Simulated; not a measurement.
# Timings for C5H11ClO: r²SCAN and PBE0

C5H11ClO (SMILES CC(O)CC(C)Cl) has 18 atoms, and is taken here as neutral and with spin multiplicity 3, which need not be its ground state. A run at the PBE0/def2-SVPD level (238 basis functions) needed 36 s, on 4 threads of an Arm Neoverse V1.

Neighbour distances include: C–Cl 1.83 Å, C–O 1.42 Å, C–C 1.51 to 1.53 Å, O–H 0.97 Å. Single point, computed with an electronic-structure code. Settings: def2-SVPD (238 functions); unrestricted. PBE0 took 36 s on 4 threads of an Arm Neoverse V1. Result: energy −731.56033 hartree.

Another geometry was used too. Neighbour distances include: C–Cl 1.80 Å, C–O 1.41 Å, C–C 1.52 to 1.53 Å, O–H 0.96 Å. Single point, computed with an electronic-structure code. Settings: def2-SVP (157 functions); unrestricted; no search from other starts. r²SCAN-D4 took 5.7 s on 4 threads of an Arm Neoverse V1. Result: energy −731.79452 hartree.

The PBE0/def2-SVPD run was launched with `dft run input.yaml --threads 4 --pin off --max-ram 7830MiB --events-out events.jsonl --progress --plain --runs-dir runs`.

Times are wall-clock times, each measured once on a shared host, where other jobs can slow it. The program was a development build of December 2026, and later builds may differ in speed. Unless noted, its times include a search for a lower state from other starts. Results belong to these settings; their convergence is not shown here.
